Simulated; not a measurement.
# Timings for CH3Cl2F2MoN: HF and r²SCAN

CH3Cl2F2MoN has 10 atoms, and is taken here as neutral and with spin multiplicity 1. A run at the r²SCAN-D4/def2-SVP level (138 basis functions) needed 3.9 s, on 2 threads of an Arm Neoverse V2. Every run below took under ten seconds.

Neighbour distances include: Mo–Cl 2.10 to 2.71 Å, Mo–F 1.74 Å, Mo–C 2.02 Å, C–N 1.15 Å. No bond of normal length joins CH2Cl2FMoN and HF, which come within 2.09 Å. Single points, run with an electronic-structure code. Hardware for each run: 2 threads of an Arm Neoverse V2.

| Method | Basis | Energy (hartree) | HOMO–LUMO gap (eV) | Wall time | Notes |
| --- | --- | --- | --- | --- | --- |
| r²SCAN-D4 | def2-SVP (138 functions) | −1282.29293 | 0.90 | 3.9 s | no search from other starts; core potential |
| HF | STO-3G (68 functions) | −5134.07591 | – | 1.4 s |  |

No ratio is drawn from the two times, since the runs differ in settings.

The r²SCAN-D4/def2-SVP run was launched with `dft run input.yaml --threads 2 --pin off --max-ram 6090MiB --events-out events.jsonl --progress --plain --runs-dir runs`.

Each time is the wall time of a single run on a host shared with other jobs, which makes it rough. The times of the program are those of a development build of December 2026. Unless noted, its times include a search for a lower state from other starts. Results belong to these settings; their convergence is not shown here.
